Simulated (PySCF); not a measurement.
# Timings for AsP3S2O: ωB97X-D and PBE0

AsP3S2O has 7 atoms, and is taken here as neutral and with spin multiplicity 1. An NMR calculation at the PBE0/pcSseg-1 level (178 basis functions) took 40 s in PySCF, on 1 thread of an Arm Neoverse V1. Every run below took under a minute.

Neighbour distances include: As–S 2.25 to 2.26 Å, As–O 1.81 Å, P–S 2.10 Å, P–P 2.26 to 2.27 Å. NMR calculations, run with PySCF 2.14.0 (with in-house routines). Settings: pcSseg-1 (178 functions); density fitting. Each one ran with 1 thread of an Arm Neoverse V1.

| Method | HOMO–LUMO gap (eV) | Wall time | Notes |
| --- | --- | --- | --- |
| PBE0 | 5.19 | 40 s | also field gradients and fields on a grid |
| ωB97X-D | 8.59 | 37 s |  |

No cost ratio is given, since the runs differ in settings.

Each time is the wall time of a single run on a shared host, where other jobs can slow it. Results belong to these settings; their convergence is not shown here.
